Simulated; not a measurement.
How long does r²SCAN take for LaTlO2?

The system is a crystal of composition LaTlO2. A run at the r²SCAN level (8 atoms, 8×8×2 k mesh) finished in 22 s, on 2 threads of an Arm Neoverse V1. Every run below took under five minutes.

Cell: 8 atoms, space group P4/nmm, edges of 3.535, 3.535 and 12.738 Å, angles of 90°, 19.90 Å³ per atom. Single points with forces, stress and bands on a path, computed with an electronic-structure code. Settings: an 8×8×2 k mesh; no spin polarisation. Each one ran with 2 threads of an Arm Neoverse V1.

Method  Basis        Gap (eV)  Pressure (GPa)  Largest force (eV/Å)  Wall time
PBE     PAW, 420 eV  0.82      1.7             0.083                 8.6 s
r²SCAN  PAW, 500 eV  1.12      0.0             0.002                 22 s

No cost ratio is given, since the runs differ in settings.

Starting cell: 8 atoms, space group P4/nmm, edges of 3.503, 3.503 and 12.461 Å, angles of 90°, 19.12 Å³ per atom. Relaxation of cell and atoms, run with an electronic-structure code. Settings: plane waves to 500 eV with PAW; a 6×6×2 k mesh; no spin polarisation. r²SCAN+rVV10 took 97 s on 4 threads of an Arm Neoverse N1. Result: relaxed volume 19.33 Å³/atom, gap 0.94 eV.

The r²SCAN run was launched with:
    dft run input.yaml --threads 2 --pin off --max-ram 3686MiB --backend cpu --events-out ev --progress --plain --runs-dir out

Each time is the wall time of a single run on a host shared with other jobs, which makes it rough. The times of the program are those of a development build of December 2026. Gaps are read on the k mesh, which can miss the band edges. The results hold for the settings shown, and need not be converged.
